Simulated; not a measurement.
The cost of calculations on CHCaClMg

CHCaClMg (SMILES [C]1[MgH]2<-[Cl][Ca]12) has 5 atoms, and is taken here as neutral and with spin multiplicity 3, which need not be its ground state. A run at the r²SCAN-D4/def2-SVP level (79 basis functions) needed 6.3 s, on 2 threads of an Intel Xeon at 2.5 GHz (Skylake/Cascade Lake).

Neighbour distances include: Ca–Cl 2.60 Å, Ca–Mg 3.43 Å, Mg–Cl 2.33 Å, Ca–C 2.31 Å. Single points, computed with an electronic-structure code. Settings: unrestricted. Each one ran with 2 threads of an Intel Xeon at 2.5 GHz (Skylake/Cascade Lake).

Method     Basis                    Energy (hartree)  Wall time  Notes
r²SCAN-D4  def2-SVP (79 functions)  −1376.06202       6.3 s      no search from other starts
HF         STO-3G (37 functions)    −1359.64306       1.9 s

No ratio is drawn from the two times, since the runs differ in settings. ⟨S²⟩ of the unrestricted determinant reaches 2.91, against 2.00 for a pure spin state.

The r²SCAN-D4/def2-SVP run was launched with:
    dft run input.yaml --threads 2 --pin off --max-ram 4350MiB --events-out events.jsonl --progress --plain --runs-dir runs

Each time is the wall time of a single run on a host shared with other jobs, which makes it rough. The times of the program are those of a development build of December 2026. Unless noted, its times include a search for a lower state from other starts. Results belong to these settings; their convergence is not shown here.
